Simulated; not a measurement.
# What BLYP and CCSD(T) cost for CH6BFGeSi

CH6BFGeSi (SMILES [F][Ge]1([SiH3])[BH][CH2]1) has 11 atoms, and is taken here as neutral and with spin multiplicity 1. A run at the CCSD(T)/def2-TZVPP level (267 basis functions) needed 2.5 min, on 4 threads of an Intel Xeon Platinum 8488C (Sapphire Rapids). Every run below took under five minutes.

Neighbour distances include: Ge–Si 2.40 Å, Ge–F 1.75 Å, Ge–C 2.37 Å, B–Ge 1.97 Å. Single points, run with an electronic-structure code. Hardware for each run: 4 threads of an Intel Xeon Platinum 8488C (Sapphire Rapids).

| Method | Basis | Energy (hartree) | Correlation energy (hartree) | HOMO–LUMO gap (eV) | Dipole (D) | Wall time | Notes |
| --- | --- | --- | --- | --- | --- | --- | --- |
| BLYP-D4 | def2-TZVPP (267 functions) | −2532.99499 | – | 3.52 | – | 1.6 s |  |
| revPBE-D4 | def2-TZVPP (267 functions) | −2532.71880 | – | 3.58 | – | 1.6 s |  |
| B97M-V | def2-TZVPP (267 functions) | −2532.47956 | – | 3.84 | – | 6.5 s |  |
| r²SCAN-D4 | def2-TZVPP (267 functions) | −2532.84796 | – | 3.87 | 2.24 | 3.2 s | also forces |
| HF | def2-mTZVP (133 functions) | −2529.79803 | – | – | 2.57 | 1.1 s | also forces |
| HSE06-D4 | def2-TZVPP (267 functions) | −2532.38875 | – | 4.50 | – | 3.1 s |  |
| PBE0-D4 | def2-TZVPP (267 functions) | −2532.40369 | – | 5.26 | – | 2.7 s |  |
| ωB97X-V | def2-TZVPP (267 functions) | −2532.67192 | – | 9.33 | – | 6.5 s |  |
| PBE-QIDH | def2-TZVPP (267 functions) | −2531.95647 | – | – | – | 5.5 s | 17 frozen orbitals |
| MP2 | def2-QZVPP (510 functions) | −2531.10435 | −1.21499 | – | – | 22 s | 17 frozen orbitals |
| RPA@PBE | def2-TZVPP (267 functions) | −2531.23364 | −1.48355 | – | – | 4.7 s | 17 frozen orbitals |
| CCSD(T) | def2-TZVPP (267 functions) | −2530.80770 | −0.97681 | – | – | 2.5 min | 17 frozen orbitals |

At the same numerical settings on the same kind of machine, PBE-QIDH/def2-TZVPP took about 3.3 times as long as BLYP-D4/def2-TZVPP, RPA@PBE/def2-TZVPP about 2.9 times and CCSD(T)/def2-TZVPP about 90 times. No ratio to BLYP-D4/def2-TZVPP is drawn for r²SCAN-D4/def2-TZVPP or MP2/def2-QZVPP, since the runs differ in settings.

The CCSD(T)/def2-TZVPP run was launched with `dft run in.yaml --threads 4 --pin off --events-out ev --progress --plain --max-ram 10444MiB`.

Times are wall-clock times, each measured once on a host shared with other jobs, which makes it rough. The times of the program are those of a development build of December 2026. Unless noted, its times include a search for a lower state from other starts. Results belong to these settings; their convergence is not shown here.
